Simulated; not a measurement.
# What r²SCAN and CCSD(T) cost for C5H5FN2

C5H5FN2 (SMILES C=Cc1c[nH]nc1F) has 13 atoms, and is taken here as neutral and with spin multiplicity 1. A run at the CCSD(T)/def2-SVP level (137 basis functions) took 86 s, on 2 threads of an Intel Xeon at 2.5 GHz (Skylake/Cascade Lake). Every run below took under five minutes.

Neighbour distances include: C–F 1.33 Å, N–N 1.35 Å, C–N 1.31 to 1.36 Å, C–C 1.34 to 1.46 Å. Single points, run with an electronic-structure code. Each one ran with 2 threads of an Intel Xeon at 2.5 GHz (Skylake/Cascade Lake).
- MP2 (def2-TZVPP, 318 functions; 8 frozen orbitals): 36 s; energy −402.12259 hartree, correlation energy −1.43635 hartree
- CCSD(T) (def2-SVP, 137 functions; 8 frozen orbitals): 86 s; energy −401.46715 hartree, correlation energy −1.24341 hartree

No cost ratio is given, since the runs differ in settings.

Another geometry was used too. Neighbour distances include: C–F 1.33 Å, N–N 1.33 Å, C–N 1.31 to 1.35 Å, C–C 1.33 to 1.45 Å. Single point, run with an electronic-structure code. Settings: def2-SVP (137 functions); no search from other starts. r²SCAN-D4 took 6.3 s on 2 threads of an Intel Xeon at 2.5 GHz (Skylake/Cascade Lake). Result: energy −402.32836 hartree, HOMO–LUMO gap 4.60 eV.

The CCSD(T)/def2-SVP run was launched with `dft run input.yaml --threads 2 --pin off --max-ram 5220MiB --events-out events.jsonl --progress --plain --runs-dir runs`.

Times are wall-clock times, each measured once on a shared host, where other jobs can slow it. The program was a development build of December 2026, and later builds may differ in speed. Unless noted, its times include a search for a lower state from other starts. The results hold for the settings shown, and need not be converged.
